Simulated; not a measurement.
# Timings for C6H9Al: PBE0, CCSD(T) and more

C6H9Al has 16 atoms, and is taken here as neutral and with spin multiplicity 1. A run at the CCSD(T)/def2-SVP level (147 basis functions) finished in 19 s, on 4 threads of an Arm Neoverse V2. Every run below took under a minute.

Neighbour distances: Al–C 1.99 to 2.38 Å, C–C 1.36 to 1.56 Å, Al–H 1.58 Å, C–H 1.09 to 1.11 Å. Single points, run with an electronic-structure code. Each run used 4 threads of an Arm Neoverse V2.
- PBE0 (def2-SVPD, 216 functions; also forces): 4.5 s; energy −475.82277 hartree, HOMO–LUMO gap 5.24 eV, dipole 0.38 D
- MP2 (def2-TZVPP, 354 functions; 11 frozen orbitals): 7.5 s; energy −475.48430 hartree, correlation energy −1.07690 hartree
- CCSD(T) (def2-SVP, 147 functions; 11 frozen orbitals): 19 s; energy −475.05802 hartree, correlation energy −0.98464 hartree

No ratio to PBE0/def2-SVPD is drawn for MP2/def2-TZVPP or CCSD(T)/def2-SVP, since the runs differ in settings.

The CCSD(T)/def2-SVP run was launched with `dft run input.yaml --threads 4 --pin off --max-ram 7830MiB --events-out events.jsonl --progress --plain --runs-dir runs`.

Times are wall-clock times, each measured once on a shared host, where other jobs can slow it. The times of the program are those of a development build of December 2026. Unless noted, its times include a search for a lower state from other starts. The results hold for the settings shown, and need not be converged.
